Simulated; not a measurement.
# C2H3NO at 11 levels of theory: results, times and hardware

C2H3NO (SMILES N=C=CO) has 7 atoms, and is taken here as neutral and with spin multiplicity 1. A run at the CCSD(T)/def2-TZVPP level (166 basis functions) took 52 s, on 2 threads of an Arm Neoverse N1. Every run below took under a minute.

Neighbour distances include: C–O 1.37 Å, C–N 1.23 Å, C–C 1.31 Å, O–H 0.96 Å. Single points, run with an electronic-structure code. Each run used 2 threads of an Arm Neoverse N1.

| Method | Basis | Energy (hartree) | Correlation energy (hartree) | HOMO–LUMO gap (eV) | Dipole (D) | Wall time | Notes |
| --- | --- | --- | --- | --- | --- | --- | --- |
| BLYP-D4 | def2-TZVPP (166 functions) | −207.96801 | – | 2.97 | – | 2.2 s |  |
| revPBE-D4 | def2-TZVPP (166 functions) | −207.96506 | – | 3.00 | – | 2.3 s |  |
| B97M-V | def2-TZVPP (166 functions) | −207.97467 | – | 3.62 | – | 9.5 s |  |
| r²SCAN-D4 | def2-TZVPP (166 functions) | −207.89336 | – | 3.40 | 1.25 | 4.9 s | also forces |
| HSE06-D4 | def2-TZVPP (166 functions) | −207.76058 | – | 4.52 | – | 3.2 s |  |
| PBE0-D4 | def2-TZVPP (166 functions) | −207.77092 | – | 5.30 | – | 2.7 s |  |
| ωB97X-V | def2-TZVPP (166 functions) | −207.93353 | – | 9.92 | – | 8.5 s |  |
| B2PLYP | def2-TZVPP (166 functions) | −207.84773 | – | – | – | 5.5 s | 4 frozen orbitals |
| MP2 | def2-QZVPP (318 functions) | −207.61097 | −0.79881 | – | – | 19 s | 4 frozen orbitals |
| RPA@PBE | def2-TZVPP (166 functions) | −207.92383 | −1.16507 | – | – | 5.5 s | 4 frozen orbitals |
| CCSD(T) | def2-TZVPP (166 functions) | −207.59874 | −0.79593 | – | – | 52 s | 4 frozen orbitals |

At the same numerical settings on the same kind of machine, B2PLYP/def2-TZVPP took about 2.4 times as long as BLYP-D4/def2-TZVPP, RPA@PBE/def2-TZVPP about 2.4 times and CCSD(T)/def2-TZVPP about 23 times. No ratio to BLYP-D4/def2-TZVPP is drawn for r²SCAN-D4/def2-TZVPP or MP2/def2-QZVPP, since the runs differ in settings.

The CCSD(T)/def2-TZVPP run was launched with `dft run in.yaml --threads 2 --pin off --events-out ev --progress --plain --max-ram 4352MiB`.

Times are wall-clock times, each measured once on a host shared with other jobs, which makes it rough. The program was a development build of December 2026, and later builds may differ in speed. Unless noted, its times include a search for a lower state from other starts. Results belong to these settings; their convergence is not shown here.
